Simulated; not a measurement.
# The cost of calculations on Ti23O47

The system is a supercell of composition Ti23O47. A run at the r²SCAN level (70 atoms, 1×1×1 shifted k mesh) needed 13 s, on one NVIDIA H100 GPU and 2 threads of an AMD EPYC 7R13 (Zen 3). Every run below took under a minute.

Cell: 70 atoms, edges of 9.183, 9.183 and 8.817 Å, angles of 90°, 10.62 Å³ per atom. Single point with forces, populations and analysis of states, computed with an electronic-structure code. Settings: plane waves to 500 eV with PAW; a 1×1×1 shifted k mesh; no spin polarisation; symmetry off. r²SCAN took 13 s on one NVIDIA H100 GPU and 2 threads of an AMD EPYC 7R13 (Zen 3). Result: gap 0.30 eV, largest force 0.081 eV/Å.

Starting cell: 70 atoms, edges of 9.183, 9.183 and 8.817 Å, angles of 90°, 10.62 Å³ per atom. Its atoms' positions may differ from those above. Relaxation of the atoms, computed with an electronic-structure code. Further output: populations and fields on a grid. Settings: plane waves to 420 eV with PAW; a 1×1×1 shifted k mesh; no spin polarisation; symmetry off. PBEsol took 51 s on one NVIDIA H100 GPU and 2 threads of an AMD EPYC 7R13 (Zen 3). Result: gap 0.29 eV.

The r²SCAN run was launched with `dft run in.yaml --threads 2 --pin off --max-ram 30400MiB --runs-dir r --events-out ev --progress --plain --backend cuda --devices 0, --max-vram 18GiB`.

Each time is the wall time of a single run on a shared host, where other jobs can slow it. Other jobs may have used the GPU too. The times of the program are those of a development build of December 2026. Gaps lie between the cell's highest filled and lowest empty level on the k mesh. The 1×1×1 mesh is coarse, and a denser one would cost more. The results hold for the settings shown, and need not be converged.
